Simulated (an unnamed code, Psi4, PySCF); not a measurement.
# Timings for InH5Se: PBE, CCSD(T) and more

InH5Se (SMILES [SeH2+][InH3-]) has 7 atoms, and is taken here as neutral and with spin multiplicity 1. A run at the CCSD(T)/def2-TZVPP level (168 basis functions) finished in 33 s in the unnamed code, on 4 threads of an Arm Neoverse V2.

Neighbour distances: In–Se 2.98 Å, In–H 1.73 Å, Se–H 1.47 Å. Single points, computed with the unnamed code. Settings: core potential. Hardware for each run: 4 threads of an Arm Neoverse V2.

| Method | Basis | Energy (hartree) | Correlation energy (hartree) | HOMO–LUMO gap (eV) | Dipole (D) | Wall time | Notes |
| --- | --- | --- | --- | --- | --- | --- | --- |
| BLYP-D4 | def2-TZVPP (168 functions) | −2594.64073 | – | 4.65 | – | 1.3 s |  |
| revPBE-D4 | def2-TZVPP (168 functions) | −2594.51599 | – | 4.69 | – | 0.95 s |  |
| B97M-V | def2-TZVPP (168 functions) | −2594.22741 | – | 5.21 | – | 5.0 s |  |
| r²SCAN-D4 | def2-TZVPP (168 functions) | −2594.71157 | – | 5.23 | 3.06 | 2.4 s | also forces |
| HSE06-D4 | def2-TZVPP (168 functions) | −2594.36710 | – | 6.00 | – | 1.8 s |  |
| PBE0-D4 | def2-TZVPP (168 functions) | −2594.36681 | – | 6.79 | – | 1.4 s |  |
| r²SCANh-D4 | def2-TZVPP (168 functions) | −2594.69473 | – | 6.00 | – | 2.7 s |  |
| B2PLYP | def2-TZVPP (168 functions) | −2594.05042 | – | – | – | 2.8 s | 13 frozen orbitals |
| MP2 | def2-QZVPP (321 functions) | −2593.06848 | −1.09462 | – | – | 7.0 s | 13 frozen orbitals |
| RPA@PBE | def2-TZVPP (168 functions) | −2592.82713 | −0.94670 | – | – | 2.8 s | 13 frozen orbitals |
| CCSD(T) | def2-TZVPP (168 functions) | −2592.56902 | −0.64441 | – | – | 33 s | 13 frozen orbitals |

At the same numerical settings on the same kind of machine, B2PLYP/def2-TZVPP took about 2.2 times as long as BLYP-D4/def2-TZVPP, RPA@PBE/def2-TZVPP about 2.2 times and CCSD(T)/def2-TZVPP about 26 times. No ratio to BLYP-D4/def2-TZVPP is drawn for r²SCAN-D4/def2-TZVPP or MP2/def2-QZVPP, since the runs differ in settings.

Neighbour distances: In–Se 2.98 Å, In–H 1.73 Å, Se–H 1.47 Å. Single points, run with PySCF 2.14.0. Settings: def2-TZVPP (168 functions); core potential. Each one ran with 1 thread of an AMD EPYC 7R43 (Zen 3).

| Method | Energy (hartree) | Correlation energy (hartree) | HOMO–LUMO gap (eV) | Dipole (D) | Notes |
| --- | --- | --- | --- | --- | --- |
| PBE-D4 | −2594.28452 | – | 4.68 | 3.06 |  |
| r²SCAN-D4 | −2594.71155 | – | 5.22 | 3.07 |  |
| B3LYP-D4 | −2594.77438 | – | 6.33 | 2.99 |  |
| B2PLYP | −2594.05042 | – | – | – | 13 frozen orbitals |
| MP2 | −2592.52618 | −0.60157 | – | – | 13 frozen orbitals |

No ratio to PBE-D4 is drawn for the higher levels, since the runs differ in settings.

Another geometry was used too. Neighbour distances: In–Se 2.97 Å, In–H 1.73 Å, Se–H 1.47 Å. Single points, run with Psi4 1.11. Settings: density fitting; core potential.

| Method | Basis | Energy (hartree) | Correlation energy (hartree) | HOMO–LUMO gap (eV) | Dipole (D) | Notes |
| --- | --- | --- | --- | --- | --- | --- |
| PBE-D4 | def2-TZVPP (168 functions) | −2594.28477 | – | 4.70 | 3.05 |  |
| r²SCAN-D4 | def2-TZVPP (168 functions) | −2594.71156 | – | 5.25 | 3.06 |  |
| B3LYP-D4 | def2-TZVPP (168 functions) | −2594.77458 | – | 6.36 | 2.98 |  |
| MP2 | def2-QZVPP (321 functions) | −2593.06829 | −1.09441 | – | – | 13 frozen orbitals; density fitting for correlation |
| CCSD(T) | def2-TZVPP (168 functions) | −2592.56935 | −0.64472 | – | – | 13 frozen orbitals; density fitting for correlation |

No ratio to PBE-D4/def2-TZVPP is drawn for the higher levels, since the runs differ in hardware or settings.

The CCSD(T)/def2-TZVPP (unnamed code) run was launched with `dft run in.yaml --threads 4 --pin off --events-out ev --progress --plain --max-ram 10444MiB`.

Each time is the wall time of a single run on a host shared with other jobs, which makes it rough. The times of the unnamed code are those of a development build of December 2026. Unless noted, its times include a search for a lower state from other starts. Results belong to these settings; their convergence is not shown here.
